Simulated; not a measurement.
# C3H9AlO2: results and run times by method

C3H9AlO2 has 15 atoms, and is taken here as neutral and with spin multiplicity 1. A run at the CCSD(T)/def2-SVP level (133 basis functions) took 64 s, on 2 threads of an AMD EPYC (Zen 3).

Neighbour distances include: Al–O 1.71 to 1.99 Å, Al–C 1.94 to 1.95 Å, C–O 1.38 to 1.50 Å, O–H 0.96 Å. Single points, run with an electronic-structure code. Each run used 2 threads of an AMD EPYC (Zen 3).
- MP2 (def2-TZVPP, 323 functions; 10 frozen orbitals): 27 s; energy −511.72944 hartree, correlation energy −1.08431 hartree
- CCSD(T) (def2-SVP, 133 functions; 10 frozen orbitals): 64 s; energy −511.18941 hartree, correlation energy −0.94772 hartree

No cost ratio is given, since the runs differ in settings.

Another geometry was used too. Neighbour distances include: Al–O 1.65 to 1.89 Å, Al–C 1.99 to 2.00 Å, C–O 1.39 to 1.50 Å, O–H 0.96 Å. Single point, computed with an electronic-structure code. Settings: def2-SVP (133 functions); no search from other starts. r²SCAN-D4 took 5.4 s on 2 threads of an AMD EPYC (Zen 3). Result: energy −512.18264 hartree, HOMO–LUMO gap 6.17 eV.

The CCSD(T)/def2-SVP run was launched with `dft run input.yaml --threads 2 --pin off --max-ram 5220MiB --events-out events.jsonl --progress --plain --runs-dir runs`.

Each time is the wall time of a single run on a host shared with other jobs, which makes it rough. The times of the program are those of a development build of December 2026. Unless noted, its times include a search for a lower state from other starts. Results belong to these settings; their convergence is not shown here.
